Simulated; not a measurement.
Timings for K3GaF6: PBEsol and r²SCAN

The system is a periodic cell of composition K3GaF6. A relaxation of cell and atoms at the r²SCAN+rVV10 level (10 atoms, 4×4×4 k mesh) finished in 53 s, on 4 threads of an AMD EPYC 7B13 (Zen 3). Every run below took under five minutes.

Starting cell: 10 atoms, edges of 6.277, 6.277 and 6.516 Å, angles of 90.1°, 90.1° and 120°, 22.23 Å³ per atom. Relaxation of cell and atoms, computed with an electronic-structure code. Settings: plane waves to 500 eV with PAW; a 4×4×4 k mesh; no spin polarisation. r²SCAN+rVV10 took 53 s on 4 threads of an AMD EPYC 7B13 (Zen 3). Result: relaxed volume 21.99 Å³/atom, gap 6.47 eV.

Starting cell: 10 atoms, space group C2, edges of 5.861, 5.861 and 5.862 Å, angles of 99.7°, 99.7° and 119.8°, 16.45 Å³ per atom. Relaxation of cell and atoms, run with an electronic-structure code. Further output: fields on a grid. Settings: plane waves to 420 eV with PAW; a 4×4×4 k mesh; no spin polarisation. PBEsol took 2.8 min on 4 threads of an AMD EPYC 7B13 (Zen 3). Result: relaxed volume 22.23 Å³/atom, gap 5.81 eV.

The r²SCAN+rVV10 run was launched with:
    dft run input.yaml --threads 4 --pin off --max-ram 4608MiB --backend cpu --events-out ev --progress --plain --runs-dir out

Times are wall-clock times, each measured once on a shared host, where other jobs can slow it. The times of the program are those of a development build of December 2026. Gaps are read on the k mesh, which can miss the band edges. The results hold for the settings shown, and need not be converged.
